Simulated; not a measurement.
Timings for SiPH: PBE, full CI and more

SiPH has 3 atoms, and is taken here with a charge of +1 and with spin multiplicity 2. A run at the full CI/6-31G level (28 basis functions) finished in 17 s, on one NVIDIA H100 GPU and 2 threads of an AMD EPYC 7R13 (Zen 3). Every run below took under a minute.

Neighbour distances: Si–P 2.04 Å, P–H 1.49 Å. Single points, computed with an electronic-structure code.

Method   Basis                   Energy (hartree)  Correlation energy (hartree)  Wall time  Hardware                                            Notes
PBE      cc-pVDZ (41 functions)  −630.74826        –                             1.9 s      1 thread, AMD EPYC 7R13 (Zen 3)                     unrestricted
r²SCAN   cc-pVDZ (41 functions)  −630.99269        –                             5.5 s      1 thread, AMD EPYC 7R13 (Zen 3)                     unrestricted
HF       cc-pVDZ (41 functions)  −629.89879        –                             1.5 s      1 thread, AMD EPYC 7R13 (Zen 3)                     unrestricted
B3LYP    cc-pVDZ (41 functions)  −631.08646        –                             5.5 s      1 thread, AMD EPYC 7R13 (Zen 3)                     unrestricted
PBE0     cc-pVDZ (41 functions)  −630.79722        –                             3.5 s      1 thread, AMD EPYC 7R13 (Zen 3)                     unrestricted
ωB97M-V  cc-pVDZ (41 functions)  −631.01658        –                             13 s       1 thread, AMD EPYC 7R13 (Zen 3)                     unrestricted
B2PLYP   cc-pVDZ (41 functions)  −630.79438        –                             4.0 s      1 thread, AMD EPYC 7R13 (Zen 3)                     10 frozen orbitals; unrestricted
RPA@PBE  cc-pVDZ (41 functions)  −630.19814        −0.33469                      3.7 s      1 thread, AMD EPYC 7R13 (Zen 3)                     10 frozen orbitals; unrestricted
full CI  6-31G (28 functions)    −629.89767        –                             17 s       1 × NVIDIA H100 + 2 threads, AMD EPYC 7R13 (Zen 3)  10 frozen orbitals; restricted open-shell

No ratio to PBE/cc-pVDZ is drawn for the higher levels, because of different hardware or settings or searches for a lower state. A busy host probably lengthened the run of full CI/6-31G.

The full CI/6-31G run was launched with:
    dft run in.yaml --threads 2 --pin off --events-out ev --progress --plain --max-ram 24576MiB --backend cuda --devices 0, --max-vram 18GiB

Times are wall-clock times, each measured once on a shared host, where other jobs can slow it. Other jobs may have used the GPU too. The program was a development build of December 2026, and later builds may differ in speed. Unless noted, its times include a search for a lower state from other starts. Results belong to these settings; their convergence is not shown here.
